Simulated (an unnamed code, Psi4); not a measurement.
# How long does CCSD(T) take for C2HS?

C2HS has 4 atoms, and is taken here with a charge of −1 and with spin multiplicity 1. A run at the CCSD(T)/def2-TZVPPD level (142 basis functions) took 4.4 s in the unnamed code, on 2 threads of an Arm Neoverse V2.

Neighbour distances: C–S 1.65 Å, C–C 1.22 Å, C–H 1.06 Å. Single points, computed with the unnamed code. Settings: def2-TZVPPD (142 functions). Hardware for each run: 2 threads of an Arm Neoverse V2.

| Method | Energy (hartree) | Correlation energy (hartree) | HOMO–LUMO gap (eV) | Wall time | Notes |
| --- | --- | --- | --- | --- | --- |
| PBE-D4 | −474.76849 | – | – | 1.1 s |  |
| r²SCAN-D4 | −474.95920 | – | – | 2.3 s |  |
| B3LYP-D4 | −475.06019 | – | – | 1.4 s |  |
| PBE0-D4 | −474.79837 | – | 4.43 | 1.5 s |  |
| ωB97M-V | −474.98264 | – | – | 4.9 s |  |
| CCSD(T) | −474.38754 | −0.53403 | – | 4.4 s | 7 frozen orbitals |

On like hardware and at like settings, r²SCAN-D4 took about 2.1 times as long as PBE-D4, ωB97M-V about 4.4 times and CCSD(T) about 4.0 times.

Another geometry was used too. Neighbour distances: C–S 1.63 Å, C–C 1.22 Å, C–H 1.05 Å. Single point, run with Psi4 1.11. Settings: pcSseg-2 (129 functions); unrestricted; density fitting; density fitting for correlation; MP2 (7 frozen orbitals). Result: energy −474.32780 hartree, correlation energy −0.47552 hartree.

The CCSD(T)/def2-TZVPPD run was launched with `dft run in.yaml --threads 2 --pin off --events-out ev --progress --plain --max-ram 4352MiB`.

Times are wall-clock times, each measured once on a host shared with other jobs, which makes it rough. The unnamed code was a development build of December 2026, and later builds may differ in speed. Unless noted, its times include a search for a lower state from other starts. Results belong to these settings; their convergence is not shown here.
